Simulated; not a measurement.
What PBE and PBE0 cost for BSiH4Cl2

BSiH4Cl2 has 8 atoms, and is taken here as neutral and with spin multiplicity 2. A geometry optimisation at the PBE0-D4/def2-SVP level (88 basis functions) needed 23 s, on 2 threads of an Arm Neoverse V1. Every run below took under a minute.

Neighbour distances at the start: B–Cl 1.73 to 1.81 Å, Si–H 1.50 Å, B–H 1.20 Å. No bond of normal length joins BHCl2 and SiH3, which come within 3.34 Å. Geometry optimisation, computed with an electronic-structure code. Settings: def2-SVP (88 functions); unrestricted. PBE0-D4 took 23 s on 2 threads of an Arm Neoverse V1. Result: energy −1236.28965 hartree, dipole 0.42 D.

Neighbour distances at the start: B–Cl 1.75 Å, Si–H 1.51 Å, B–H 1.20 Å. No bond of normal length joins BHCl2 and SiH3, which come within 2.67 Å. Geometry optimisation, computed with an electronic-structure code. Settings: def2-SVP (88 functions); unrestricted. PBE took 12 s on 4 threads of an Arm Neoverse V1. Result: energy −1236.16744 hartree, dipole 0.24 D.

The PBE0-D4 run was launched with:
    dft run input.yaml --threads 2 --pin off --max-ram 3072MiB --backend cpu --events-out ev --progress --plain --runs-dir out

Each time is the wall time of a single run on a shared host, where other jobs can slow it. The program was a development build of December 2026, and later builds may differ in speed. Unless noted, its times include a search for a lower state from other starts. The results hold for the settings shown, and need not be converged.
